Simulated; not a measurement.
# What PBE and r²SCAN cost for Cr2MnO4

The system is a crystal of composition Cr2MnO4. A relaxation of cell and atoms at the r²SCAN level (14 atoms, 6×6×6 k mesh) finished in 3.0 min, on 1 thread of an Intel Xeon 6975P-C (Granite Rapids).

Starting cell: 14 atoms, space group Fd-3m, edges of 5.978 Å, angles of 60°, 10.79 Å³ per atom. Relaxations of cell and atoms, run with an electronic-structure code. Further output: populations. Settings: a 6×6×6 k mesh; spin-polarised. Each one ran with 1 thread of an Intel Xeon 6975P-C (Granite Rapids).
- PBE (plane waves to 420 eV with PAW): 73 s; relaxed volume 10.79 Å³/atom, gap 1.20 eV, net moment 2.00 μB
- r²SCAN (plane waves to 500 eV with PAW): 3.0 min; relaxed volume 10.64 Å³/atom, gap 2.07 eV, net moment 2.00 μB

No cost ratio is given, since the runs differ in settings.

The r²SCAN run was launched with `dft run input.yaml --threads 1 --pin off --max-ram 2560MiB --backend cpu --events-out ev --progress --plain --runs-dir out`.

Times are wall-clock times, each measured once on a shared host, where other jobs can slow it. The times of the program are those of a development build of December 2026. With spin, its times can include a search for a lower state. Gaps are read on the k mesh, which can miss the band edges. Some runs may not have reached the lowest state. The results hold for the settings shown, and need not be converged.
